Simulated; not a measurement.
What PBEsol and r²SCAN cost for PtCd

The system is a crystal of composition PtCd. A relaxation of cell and atoms at the r²SCAN level (4 atoms, 12×12×8 k mesh) needed 3.5 min, on 1 thread of a virtual AMD Turin (Zen 5).

Starting cell: 4 atoms, space group P6_3/mmc, edges of 4.188, 4.188 and 5.542 Å, angles of 90°, 90° and 120°, 21.04 Å³ per atom. Relaxation of cell and atoms, computed with an electronic-structure code. Settings: plane waves to 500 eV with PAW; a 12×12×8 k mesh; no spin polarisation. r²SCAN took 3.5 min on 1 thread of a virtual AMD Turin (Zen 5). Result: relaxed volume 20.41 Å³/atom, no gap.

Starting cell: 4 atoms, space group P6_3/mmc, edges of 4.175, 4.175 and 5.506 Å, angles of 90°, 90° and 120°, 20.78 Å³ per atom. Relaxation of cell and atoms, computed with an electronic-structure code. Settings: plane waves to 420 eV with PAW; a 12×12×8 k mesh; no spin polarisation. PBEsol took 87 s on 1 thread of a virtual AMD Turin (Zen 5). Result: relaxed volume 19.99 Å³/atom, no gap.

The r²SCAN run was launched with:
    dft run input.yaml --threads 1 --pin off --max-ram 2560MiB --backend cpu --events-out ev --progress --plain --runs-dir out

Each time is the wall time of a single run on a host shared with other jobs, which makes it rough. The program was a development build of December 2026, and later builds may differ in speed. Results belong to these settings; their convergence is not shown here.
